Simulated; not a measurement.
# What PBE and r²SCAN cost for Am2TeO2

The system is a crystal of composition Am2TeO2. A run at the r²SCAN level (5 atoms, 8×8×4 k mesh) needed 44 s, on 4 threads of an Arm Neoverse V1. Every run below took under a minute.

Cell: 5 atoms, space group P-3m1, edges of 3.974, 3.974 and 7.514 Å, angles of 90°, 90° and 120°, 20.56 Å³ per atom. Single points with forces and stress, run with an electronic-structure code. Settings: an 8×8×4 k mesh. Each one ran with 4 threads of an Arm Neoverse V1.

| Method | Basis | Gap (eV) | Pressure (GPa) | Largest force (eV/Å) | Net moment (μB) | Wall time | Notes |
| --- | --- | --- | --- | --- | --- | --- | --- |
| PBE | PAW, 420 eV | none | −11.3 | 1.035 | – | 2.7 s | no spin polarisation |
| r²SCAN | PAW, 500 eV | none | 0.1 | 0.175 | 12.00 | 44 s | spin-polarised; also populations and fields on a grid |

No ratio is drawn from the two times, since the runs differ in settings.

The r²SCAN run was launched with `dft run input.yaml --threads 4 --pin off --max-ram 6144MiB --backend cpu --events-out ev --progress --plain --runs-dir out`.

Each time is the wall time of a single run on a host shared with other jobs, which makes it rough. The program was a development build of December 2026, and later builds may differ in speed. With spin, its times can include a search for a lower state. Some runs may not have reached the lowest state. Results belong to these settings; their convergence is not shown here.
